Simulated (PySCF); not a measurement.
# C4H13BOSi: results and run times by method

C4H13BOSi (SMILES CCCOBC[SiH3]) has 20 atoms, and is taken here as neutral and with spin multiplicity 1. An NMR calculation at the PBE0/pcSseg-1 level (191 basis functions) took 24 s in PySCF, on 1 thread of an Arm Neoverse V2. Every run below took under a minute.

Neighbour distances include: Si–C 1.90 Å, C–O 1.41 Å, B–O 1.33 Å, C–C 1.52 to 1.53 Å. NMR calculations with field gradients, run with PySCF 2.14.0 (with in-house routines). Settings: density fitting. Each one ran with 1 thread of an Arm Neoverse V2.
- LC-ωPBE (6-31++G**, 208 functions): 59 s; mean C shielding 175.7 ppm, mean H shielding 29.38 ppm, HOMO–LUMO gap 11.69 eV
- PBE0 (pcSseg-1, 191 functions): 24 s; mean C shielding 158.2 ppm, mean H shielding 29.20 ppm, HOMO–LUMO gap 8.10 eV

No ratio is drawn from the two times, since the runs differ in settings.

Times are wall-clock times, each measured once on a shared host, where other jobs can slow it. Results belong to these settings; their convergence is not shown here.
